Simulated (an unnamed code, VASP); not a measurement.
# The cost of calculations on Al12SbN11

The system is a supercell of composition Al12SbN11 with a charge of −1 per cell. A run at the HSE06 level (24 atoms, 1×1×1 shifted k mesh) took 9.5 s in the unnamed code, on one NVIDIA H100 GPU and 4 threads of an AMD EPYC 7R13 (Zen 3).

Cell: 24 atoms, edges of 6.191, 6.191 and 9.287 Å, angles of 60°, 10.49 Å³ per atom. Single points with forces, populations and analysis of states, run with the unnamed code. Settings: a 1×1×1 shifted k mesh; spin-polarised; symmetry off.
- r²SCAN (plane waves to 500 eV with PAW): 17 s on 4 threads of an AMD EPYC 7R13 (Zen 3); gap 1.19 eV, largest force 0.312 eV/Å, net moment 1.00 μB
- HSE06 (plane waves to 420 eV with PAW): 9.5 s on one NVIDIA H100 GPU and 4 threads of an AMD EPYC 7R13 (Zen 3); gap 1.83 eV, largest force 0.219 eV/Å, net moment 1.00 μB

No cost ratio is given, since the runs differ in hardware and settings.

Starting cell: 24 atoms, edges of 6.191, 6.191 and 9.287 Å, angles of 60°, 10.49 Å³ per atom. Its atoms' positions may differ from those above. Relaxation of the atoms, run with VASP 6.6.1. Further output: populations. Settings: plane waves to 520 eV with PAW (Al, N, Sb); a 1×1×1 shifted k mesh; spin-polarised; symmetry off; PBEsol. Result: net moment 0.99 μB.

The HSE06 run was launched with `dft run in.yaml --threads 4 --pin off --max-ram 42750MiB --runs-dir r --events-out ev --progress --plain --backend cuda --devices 0, --max-vram 37GiB`.

Each time is the wall time of a single run on a shared host, where other jobs can slow it. Other jobs may have used the GPU too. The unnamed code was a development build of December 2026, and later builds may differ in speed. With spin, its times can include a search for a lower state. Gaps lie between the cell's highest filled and lowest empty level on the k mesh. The 1×1×1 mesh is coarse, and a denser one would cost more. Results belong to these settings; their convergence is not shown here.
